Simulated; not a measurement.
# How long does HSE06 take for WO2?

The system is a crystal of composition WO2. A run at the HSE06 level (3 atoms, 6×6×6 k mesh) finished in 36 s, on 1 thread of an Arm Neoverse V2.

Cell: 3 atoms, space group Fm-3m, edges of 3.515 Å, angles of 60°, 10.23 Å³ per atom. Single points with forces and stress, run with an electronic-structure code.

| Method | Basis | k mesh | Gap (eV) | Pressure (GPa) | Net moment (μB) | Wall time | Hardware | Notes |
| --- | --- | --- | --- | --- | --- | --- | --- | --- |
| PBE | PAW, 420 eV | 12×12×12 | none | −5.7 | – | 4.0 s | 1 thread, AMD EPYC (Zen 3) | no spin polarisation |
| r²SCAN | PAW, 500 eV | 12×12×12 | none | −12.2 | – | 4.7 s | 1 thread, Arm Neoverse V2 | no spin polarisation |
| HSE06 | PAW, 420 eV | 6×6×6 | 2.51 | −9.4 | 2.00 | 36 s | 1 thread, Arm Neoverse V2 | spin-polarised; also populations |

No ratio to PBE is drawn for r²SCAN or HSE06, since the runs differ in hardware and settings.

The HSE06 run was launched with `dft run input.yaml --threads 1 --pin off --max-ram 2560MiB --backend cpu --events-out ev --progress --plain --runs-dir out`.

Times are wall-clock times, each measured once on a shared host, where other jobs can slow it. The times of the program are those of a development build of December 2026. With spin, its times can include a search for a lower state. Gaps are read on the k mesh, which can miss the band edges. Some runs may not have reached the lowest state. The results hold for the settings shown, and need not be converged.
